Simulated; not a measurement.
What LDA and CCSD(T) cost for C2H9InSi

C2H9InSi (SMILES [SiH3]C[CH2][InH2]) has 13 atoms, and is taken here as neutral and with spin multiplicity 1. A run at the CCSD(T)/def2-TZVPP level (280 basis functions) took 5.2 min, on 4 threads of an Arm Neoverse V1. Every run below took under ten minutes.

Neighbour distances include: In–C 2.18 Å, Si–C 1.87 Å, C–C 1.53 Å, In–H 1.73 Å. Single points, run with an electronic-structure code. Settings: core potential. Each run used 4 threads of an Arm Neoverse V1.

Method     Basis                       Energy (hartree)  Correlation energy (hartree)  HOMO–LUMO gap (eV)  Dipole (D)  Wall time  Notes
LDA        def2-TZVPP (280 functions)  −558.97094        –                             3.79                –           2.3 s
BLYP-D4    def2-TZVPP (280 functions)  −561.16174        –                             3.90                –           4.2 s
B97M-V     def2-TZVPP (280 functions)  −561.18668        –                             4.31                –           14 s
r²SCAN-D4  def2-TZVPP (280 functions)  −561.24376        –                             4.45                1.61        7.5 s      also forces
HSE06-D4   def2-TZVPP (280 functions)  −561.01783        –                             5.05                –           6.0 s
LC-ωPBE    def2-TZVPP (280 functions)  −561.14745        –                             10.32               –           3.7 s
PBE0-D4    def2-TZVPP (280 functions)  −561.03240        –                             5.80                –           7.5 s
B2PLYP     def2-TZVPP (280 functions)  −560.82880        –                             –                   –           9.5 s      11 frozen orbitals
MP2        def2-QZVPP (536 functions)  −560.13403        −1.00696                      –                   –           50 s       11 frozen orbitals
RPA@PBE    def2-TZVPP (280 functions)  −560.37144        −1.31898                      –                   –           11 s       11 frozen orbitals
CCSD(T)    def2-TZVPP (280 functions)  −559.97712        −0.86444                      –                   –           5.2 min    11 frozen orbitals

With matching settings and hardware, B2PLYP/def2-TZVPP took about 4.1 times as long as LDA/def2-TZVPP, RPA@PBE/def2-TZVPP about 4.8 times and CCSD(T)/def2-TZVPP about 140 times. No ratio to LDA/def2-TZVPP is drawn for r²SCAN-D4/def2-TZVPP or MP2/def2-QZVPP, since the runs differ in settings.

The CCSD(T)/def2-TZVPP run was launched with:
    dft run in.yaml --threads 4 --pin off --events-out ev --progress --plain --max-ram 10444MiB

Times are wall-clock times, each measured once on a shared host, where other jobs can slow it. The program was a development build of December 2026, and later builds may differ in speed. Unless noted, its times include a search for a lower state from other starts. Results belong to these settings; their convergence is not shown here.
